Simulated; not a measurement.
# What HF and r²SCAN cost for C3H5ClNa

C3H5ClNa (SMILES [Cl][Na][CH]1CC1) has 10 atoms, and is taken here as neutral and with spin multiplicity 2. A run at the r²SCAN-D4/def2-SVP level (100 basis functions) finished in 7.2 s, on 2 threads of an Intel Xeon at 2.5 GHz (Skylake/Cascade Lake). Every run below took under ten seconds.

Neighbour distances: Na–Cl 2.27 Å, Na–C 2.47 Å, C–C 1.47 to 1.52 Å, C–H 1.08 to 1.09 Å. Single points, computed with an electronic-structure code. Settings: unrestricted. Hardware for each run: 2 threads of an Intel Xeon at 2.5 GHz (Skylake/Cascade Lake).

| Method | Basis | Energy (hartree) | Wall time | Notes |
| --- | --- | --- | --- | --- |
| r²SCAN-D4 | def2-SVP (100 functions) | −739.36702 | 7.2 s | no search from other starts |
| HF | STO-3G (38 functions) | −729.54985 | 0.74 s |  |

No ratio is drawn from the two times, since the runs differ in settings.

The r²SCAN-D4/def2-SVP run was launched with `dft run input.yaml --threads 2 --pin off --max-ram 4350MiB --events-out events.jsonl --progress --plain --runs-dir runs`.

Each time is the wall time of a single run on a shared host, where other jobs can slow it. The times of the program are those of a development build of December 2026. Unless noted, its times include a search for a lower state from other starts. Results belong to these settings; their convergence is not shown here.
